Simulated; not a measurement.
# The cost of calculations on C2H4AgNO

C2H4AgNO has 9 atoms, and is taken here with a charge of +1 and with spin multiplicity 2. A run at the MP2/def2-SVP level (107 basis functions) took 34 s, on 1 thread of an Arm Neoverse N1. Every run below took under five minutes.

Neighbour distances include: Ag–O 1.98 Å, Ag–N 2.04 Å, C–N 1.15 Å, C–C 1.44 Å. Single points, computed with an electronic-structure code. Settings: def2-SVP (107 functions); unrestricted; core potential. Each one ran with 1 thread of an Arm Neoverse N1.
- PBE: 2.7 min; energy −354.86284 hartree
- SVWN5: 41 s; energy −353.13367 hartree
- HF: 32 s; energy −353.05800 hartree
- MP2 (4 frozen orbitals): 34 s; energy −353.96548 hartree, correlation energy −0.90748 hartree

No ratio to PBE is drawn for MP2, because of searches for a lower state.

The MP2 run was launched with `dft run input.yaml --threads 1 --pin off --max-ram 2610MiB --events-out events.jsonl --progress --plain --runs-dir runs`.

Times are wall-clock times, each measured once on a host shared with other jobs, which makes it rough. The program was a development build of December 2026, and later builds may differ in speed. Unless noted, its times include a search for a lower state from other starts. Results belong to these settings; their convergence is not shown here.
